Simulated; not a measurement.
CH5Si2 at 2 levels of theory: results, times and hardware

CH5Si2 (SMILES C=[Si][SiH3]) has 8 atoms, and is taken here as neutral and with spin multiplicity 2. A run at the r²SCAN-D4/def2-SVP level (75 basis functions) took 4.2 s, on 1 thread of an Arm Neoverse V2.

Neighbour distances: Si–Si 2.28 Å, Si–C 1.76 Å, Si–H 1.47 Å, C–H 1.08 Å. Single points, computed with an electronic-structure code. Settings: unrestricted. Each run used 1 thread of an Arm Neoverse V2.

Method     Basis                    Energy (hartree)  Wall time  Notes
r²SCAN-D4  def2-SVP (75 functions)  −619.69676        4.2 s      no search from other starts
HF         STO-3G (28 functions)    −611.40575        0.32 s

No ratio is drawn from the two times, since the runs differ in settings. ⟨S²⟩ of the unrestricted determinant reaches 1.45, against 0.75 for a pure spin state.

The r²SCAN-D4/def2-SVP run was launched with:
    dft run input.yaml --threads 1 --pin off --max-ram 2610MiB --events-out events.jsonl --progress --plain --runs-dir runs

Times are wall-clock times, each measured once on a host shared with other jobs, which makes it rough. The program was a development build of December 2026, and later builds may differ in speed. Unless noted, its times include a search for a lower state from other starts. Results belong to these settings; their convergence is not shown here.
